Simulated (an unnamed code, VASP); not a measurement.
# How long does r²SCAN take for TlGeCl3?

The system is a crystal of composition TlGeCl3. A relaxation of cell and atoms at the r²SCAN+rVV10 level (5 atoms, 4×4×4 k mesh) finished in 65 s in the unnamed code, on 2 threads of an Arm Neoverse V1.

Starting cell: 5 atoms, space group R3m, edges of 5.335 Å, angles of 84.9°, 30.03 Å³ per atom. Relaxation of cell and atoms, computed with the unnamed code. Settings: plane waves to 500 eV with PAW; a 4×4×4 k mesh; no spin polarisation. r²SCAN+rVV10 took 65 s on 2 threads of an Arm Neoverse V1. Result: relaxed volume 30.26 Å³/atom, gap 1.76 eV.

Another cell: 10 atoms, edges of 5.394, 5.310 and 10.778 Å, angles of 88.4°, 81.3° and 88.3°, 30.49 Å³ per atom. Single point with forces and stress, run with VASP 6.6.1. Settings: plane waves to 500 eV with PAW (Cl, Ge_d, Tl_d); a 4×4×2 k mesh; no spin polarisation; PBEsol. Result: gap 1.36 eV, pressure −0.1 GPa, largest force 0.008 eV/Å.

The r²SCAN+rVV10 run was launched with `dft run input.yaml --threads 2 --pin off --max-ram 2211MiB --backend cpu --events-out ev --progress --plain --runs-dir out`.

Each time is the wall time of a single run on a host shared with other jobs, which makes it rough. The times of the unnamed code are those of a development build of December 2026. Gaps are read on the k mesh, which can miss the band edges. The results hold for the settings shown, and need not be converged.
